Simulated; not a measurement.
AlO5 at 2 levels of theory: results, times and hardware

The system is a crystal of composition AlO5. A run at the r²SCAN level (12 atoms, 12×10×2 k mesh) finished in 6.1 min, on 1 thread of an Arm Neoverse V1.

Cell: 12 atoms, space group Pmmn, edges of 3.052, 3.682 and 18.091 Å, angles of 90°, 16.94 Å³ per atom. Single points with forces, stress and populations, run with an electronic-structure code. Settings: spin-polarised.

Method  Basis        k mesh   Gap (eV)  Pressure (GPa)  Largest force (eV/Å)  Net moment (μB)  Wall time  Hardware
PBE     PAW, 420 eV  8×6×2    0.04      −0.1            0.050                 5.95             26 s       4 threads, Arm Neoverse V1
r²SCAN  PAW, 500 eV  12×10×2  1.00      −2.8            0.858                 6.00             6.1 min    1 thread, Arm Neoverse V1

No ratio is drawn from the two times, since the runs differ in hardware and settings.

The r²SCAN run was launched with:
    dft run input.yaml --threads 1 --pin off --max-ram 2560MiB --backend cpu --events-out ev --progress --plain --runs-dir out

Times are wall-clock times, each measured once on a host shared with other jobs, which makes it rough. The times of the program are those of a development build of December 2026. With spin, its times can include a search for a lower state. Gaps are read on the k mesh, which can miss the band edges. Some runs may not have reached the lowest state. The results hold for the settings shown, and need not be converged.
